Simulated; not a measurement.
# Timings for CoHO: PBE, B2PLYP and more

CoHO has 3 atoms, and is taken here as neutral and with spin multiplicity 3, which need not be its ground state. A run at the B2PLYP/def2-QZVPP level (187 basis functions) finished in 28 s, on one NVIDIA H100 GPU and 2 threads of an AMD EPYC 7R13 (Zen 3). Every run below took under a minute.

Neighbour distances: Co–O 1.72 Å, O–H 0.97 Å. Single points, computed with an electronic-structure code. Settings: unrestricted.

| Method | Basis | Energy (hartree) | Correlation energy (hartree) | Wall time | Hardware | Notes |
| --- | --- | --- | --- | --- | --- | --- |
| PBE | def2-SVP (50 functions) | −1457.98880 | – | 16 s | 1 thread, AMD EPYC 7R43 (Zen 3) |  |
| B97M-V | def2-SVP (50 functions) | −1457.98261 | – | 22 s | 1 thread, AMD EPYC 7R43 (Zen 3) |  |
| r²SCAN | def2-SVP (50 functions) | −1458.25678 | – | 31 s | 1 thread, AMD EPYC 7R43 (Zen 3) |  |
| HF | def2-SVP (50 functions) | −1456.57725 | – | 8.0 s | 1 thread, AMD EPYC 7R43 (Zen 3) |  |
| B3LYP | def2-SVP (50 functions) | −1458.34818 | – | 18 s | 1 thread, AMD EPYC 7R43 (Zen 3) |  |
| PBE0 | def2-SVP (50 functions) | −1457.99458 | – | 17 s | 1 thread, AMD EPYC 7R43 (Zen 3) |  |
| ωB97M-V | def2-SVP (50 functions) | −1458.20399 | – | 34 s | 1 thread, AMD EPYC 7R43 (Zen 3) |  |
| B2PLYP | def2-SVP (50 functions) | −1457.92421 | – | 32 s | 1 thread, AMD EPYC 7R43 (Zen 3) | 10 frozen orbitals |
| B2PLYP | def2-QZVPP (187 functions) | −1458.32283 | – | 28 s | 1 × NVIDIA H100 + 2 threads, AMD EPYC 7R13 (Zen 3) | 10 frozen orbitals |
| RPA@PBE | def2-SVP (50 functions) | −1457.09664 | −0.63600 | 26 s | 1 thread, AMD EPYC 7R43 (Zen 3) | 10 frozen orbitals |

No ratio to PBE/def2-SVP is drawn for the higher levels, because of different hardware or settings or searches for a lower state. ⟨S²⟩ of the unrestricted determinant reaches 2.96, against 2.00 for a pure spin state.

The B2PLYP/def2-QZVPP run was launched with `dft run in.yaml --threads 2 --pin off --events-out ev --progress --plain --max-ram 24576MiB --backend cuda --devices 0, --max-vram 18GiB`.

Times are wall-clock times, each measured once on a shared host, where other jobs can slow it. Other jobs may have used the GPU too. The program was a development build of December 2026, and later builds may differ in speed. Unless noted, its times include a search for a lower state from other starts. The results hold for the settings shown, and need not be converged.
